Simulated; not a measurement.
# What HF and r²SCAN cost for SiSbNO

SiSbNO (SMILES [N]#[Sb].[O+]#[Si-]) has 4 atoms, and is taken here as neutral and with spin multiplicity 1. A run at the r²SCAN-D4/def2-SVP level (72 basis functions) took 3.3 s, on 1 thread of an Intel Xeon at 2.5 GHz (Skylake/Cascade Lake). Every run below took under ten seconds.

Neighbour distances: Sb–N 1.77 Å, Si–O 1.52 Å. No bond of normal length joins SbN and SiO, which come within 2.52 Å. Single points, computed with an electronic-structure code. Hardware for each run: 1 thread of an Intel Xeon at 2.5 GHz (Skylake/Cascade Lake).

| Method | Basis | Energy (hartree) | HOMO–LUMO gap (eV) | Wall time | Notes |
| --- | --- | --- | --- | --- | --- |
| r²SCAN-D4 | def2-SVP (72 functions) | −659.43347 | 2.30 | 3.3 s | no search from other starts; core potential |
| HF | STO-3G (46 functions) | −6664.36971 | – | 1.9 s |  |

No ratio is drawn from the two times, since the runs differ in settings.

The r²SCAN-D4/def2-SVP run was launched with `dft run input.yaml --threads 1 --pin off --max-ram 2610MiB --events-out events.jsonl --progress --plain --runs-dir runs`.

Times are wall-clock times, each measured once on a shared host, where other jobs can slow it. The times of the program are those of a development build of December 2026. Unless noted, its times include a search for a lower state from other starts. Results belong to these settings; their convergence is not shown here.
